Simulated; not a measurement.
# LiZnHO: results and run times by method

LiZnHO has 4 atoms, and is taken here as neutral and with spin multiplicity 1. A run at the CCSD(T)/def2-TZVPP level (128 basis functions) finished in 30 s, on 2 threads of an Arm Neoverse V2. Every run below took under a minute.

Neighbour distances: Zn–O 1.72 Å, Li–O 1.71 Å, Li–H 1.70 Å. Single points, computed with an electronic-structure code. Settings: def2-TZVPP (128 functions). Each run used 2 threads of an Arm Neoverse V2.

| Method | Energy (hartree) | Correlation energy (hartree) | HOMO–LUMO gap (eV) | Wall time | Notes |
| --- | --- | --- | --- | --- | --- |
| PBE-D4 | −1862.32441 | – | – | 6.0 s |  |
| r²SCAN-D4 | −1862.62203 | – | – | 11 s |  |
| B3LYP-D4 | −1862.74361 | – | – | 3.4 s |  |
| PBE0-D4 | −1862.31704 | – | 0.77 | 1.8 s |  |
| ωB97M-V | −1862.52284 | – | – | 5.5 s |  |
| CCSD(T) | −1861.38875 | −0.79848 | – | 30 s | 10 frozen orbitals |

At the same numerical settings on the same kind of machine, r²SCAN-D4 took about 1.8 times as long as PBE-D4, ωB97M-V about as long and CCSD(T) about 5.0 times.

The CCSD(T) run was launched with `dft run in.yaml --threads 2 --pin off --events-out ev --progress --plain --max-ram 4352MiB`.

Times are wall-clock times, each measured once on a host shared with other jobs, which makes it rough. The times of the program are those of a development build of December 2026. Unless noted, its times include a search for a lower state from other starts. The results hold for the settings shown, and need not be converged.
